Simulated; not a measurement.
# The cost of calculations on CH2BrLiSi

CH2BrLiSi has 6 atoms, and is taken here as neutral and with spin multiplicity 1. A run at the CCSD(T)/def2-TZVP level (142 basis functions) finished in 50 s, on 1 thread of an Intel Xeon at 2.5 GHz (Skylake/Cascade Lake). Every run below took under a minute.

Neighbour distances include: Si–Br 2.51 Å, Li–Br 2.49 Å, Si–C 1.73 Å, Li–Si 2.86 Å. Single points, computed with an electronic-structure code. Each run used 1 thread of an Intel Xeon at 2.5 GHz (Skylake/Cascade Lake).

| Method | Basis | Energy (hartree) | Wall time | Notes |
| --- | --- | --- | --- | --- |
| r²SCAN-D4 | def2-SVP (83 functions) | −2909.96023 | 6.3 s | no search from other starts |
| HF | STO-3G (39 functions) | −2876.11742 | 1.4 s |  |

No cost ratio is given, since the runs differ in settings.

Another geometry was used too. Neighbour distances include: Si–Br 2.34 Å, Li–Br 2.61 Å, Si–C 1.70 Å, Li–Si 2.69 Å. Single point, computed with an electronic-structure code. Settings: def2-TZVP (142 functions). CCSD(T) (15 frozen orbitals) took 50 s on 1 thread of an Intel Xeon at 2.5 GHz (Skylake/Cascade Lake). Result: energy −2908.48198 hartree, correlation energy −0.65029 hartree.

The CCSD(T)/def2-TZVP run was launched with `dft run input.yaml --threads 1 --pin off --max-ram 2610MiB --events-out events.jsonl --progress --plain --runs-dir runs`.

Each time is the wall time of a single run on a shared host, where other jobs can slow it. The times of the program are those of a development build of December 2026. Unless noted, its times include a search for a lower state from other starts. Results belong to these settings; their convergence is not shown here.
